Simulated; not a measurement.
# The cost of calculations on CH4B2O

CH4B2O (SMILES CB1BO1) has 8 atoms, and is taken here as neutral and with spin multiplicity 1. A run at the CCSD(T)/def2-TZVPP level (180 basis functions) took 22 s, on 2 threads of an Intel Xeon Platinum 8488C (Sapphire Rapids). Every run below took under a minute.

Neighbour distances include: B–O 1.38 to 1.39 Å, B–C 1.54 Å, B–B 1.57 Å, C–H 1.09 to 1.10 Å. Single points, run with an electronic-structure code. Settings: def2-TZVPP (180 functions). Each one ran with 2 threads of an Intel Xeon Platinum 8488C (Sapphire Rapids).

| Method | Energy (hartree) | Correlation energy (hartree) | HOMO–LUMO gap (eV) | Wall time | Notes |
| --- | --- | --- | --- | --- | --- |
| PBE-D4 | −165.30475 | – | – | 1.1 s |  |
| r²SCAN-D4 | −165.42608 | – | – | 1.9 s |  |
| B3LYP-D4 | −165.54293 | – | – | 1.8 s |  |
| PBE0-D4 | −165.32264 | – | 5.94 | 1.5 s |  |
| ωB97M-V | −165.45570 | – | – | 4.2 s |  |
| CCSD(T) | −165.16530 | −0.64706 | – | 22 s | 4 frozen orbitals |

At the same numerical settings on the same kind of machine, r²SCAN-D4 took about 1.7 times as long as PBE-D4, ωB97M-V about 3.6 times and CCSD(T) about 19 times.

The CCSD(T) run was launched with `dft run in.yaml --threads 2 --pin off --events-out ev --progress --plain --max-ram 4352MiB`.

Times are wall-clock times, each measured once on a host shared with other jobs, which makes it rough. The program was a development build of December 2026, and later builds may differ in speed. Unless noted, its times include a search for a lower state from other starts. Results belong to these settings; their convergence is not shown here.
